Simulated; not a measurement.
# Timings for LiZnSiO: HF and r²SCAN

LiZnSiO has 4 atoms, and is taken here with a charge of −1 and with spin multiplicity 1. A run at the r²SCAN-D4/def2-SVPD level (93 basis functions) finished in 3.3 s, on 1 thread of an Arm Neoverse V1.

Neighbour distances include: Zn–Si 2.58 Å, Zn–O 2.29 Å, Si–O 1.65 Å, Li–Si 2.41 Å. Single points, run with an electronic-structure code. Hardware for each run: 1 thread of an Arm Neoverse V1.

| Method | Basis | Energy (hartree) | Wall time | Notes |
| --- | --- | --- | --- | --- |
| r²SCAN-D4 | def2-SVPD (93 functions) | −2151.18086 | 3.3 s | no search from other starts |
| HF | STO-3G (37 functions) | −2123.88007 | 1.4 s |  |

No cost ratio is given, since the runs differ in settings.

The r²SCAN-D4/def2-SVPD run was launched with `dft run input.yaml --threads 1 --pin off --max-ram 2610MiB --events-out events.jsonl --progress --plain --runs-dir runs`.

Each time is the wall time of a single run on a host shared with other jobs, which makes it rough. The program was a development build of December 2026, and later builds may differ in speed. Unless noted, its times include a search for a lower state from other starts. The results hold for the settings shown, and need not be converged.
